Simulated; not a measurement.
# What r²SCAN and CCSD(T) cost for C3H2FO

C3H2FO (SMILES [O-]C#CCF) has 7 atoms, and is taken here with a charge of −1 and with spin multiplicity 1. A run at the CCSD(T)/def2-SVPD level (122 basis functions) finished in 26 s, on 2 threads of an Intel Xeon at 2.5 GHz (Skylake/Cascade Lake). Every run below took under a minute.

Neighbour distances: C–F 1.46 Å, C–O 1.22 Å, C–C 1.25 to 1.43 Å, C–H 1.11 Å. Single points, run with an electronic-structure code. Each one ran with 2 threads of an Intel Xeon at 2.5 GHz (Skylake/Cascade Lake).

| Method | Basis | Energy (hartree) | Correlation energy (hartree) | HOMO–LUMO gap (eV) | Wall time | Notes |
| --- | --- | --- | --- | --- | --- | --- |
| PBE0 | def2-TZVPD (209 functions) | −290.37526 | – | 4.45 | 9.0 s | also forces |
| MP2 | def2-TZVPPD (225 functions) | −290.10966 | −0.97505 | – | 13 s | 5 frozen orbitals |
| CCSD(T) | def2-SVPD (122 functions) | −289.65595 | −0.85164 | – | 26 s | 5 frozen orbitals |

No ratio to PBE0/def2-TZVPD is drawn for MP2/def2-TZVPPD or CCSD(T)/def2-SVPD, since the runs differ in settings.

Another geometry was used too. Neighbour distances: C–F 1.48 Å, C–O 1.22 Å, C–C 1.23 to 1.42 Å, C–H 1.10 to 1.11 Å. Single point, computed with an electronic-structure code. Settings: def2-SVPD (122 functions); no search from other starts. r²SCAN-D4 took 3.3 s on 2 threads of an Intel Xeon at 2.5 GHz (Skylake/Cascade Lake). Result: energy −290.21875 hartree, HOMO–LUMO gap 4.29 eV.

The highest filled level lies above zero in at least one run, where the extra charge is then held only by the finite basis.

The CCSD(T)/def2-SVPD run was launched with `dft run input.yaml --threads 2 --pin off --max-ram 4350MiB --events-out events.jsonl --progress --plain --runs-dir runs`.

Each time is the wall time of a single run on a host shared with other jobs, which makes it rough. The times of the program are those of a development build of December 2026. Unless noted, its times include a search for a lower state from other starts. Results belong to these settings; their convergence is not shown here.
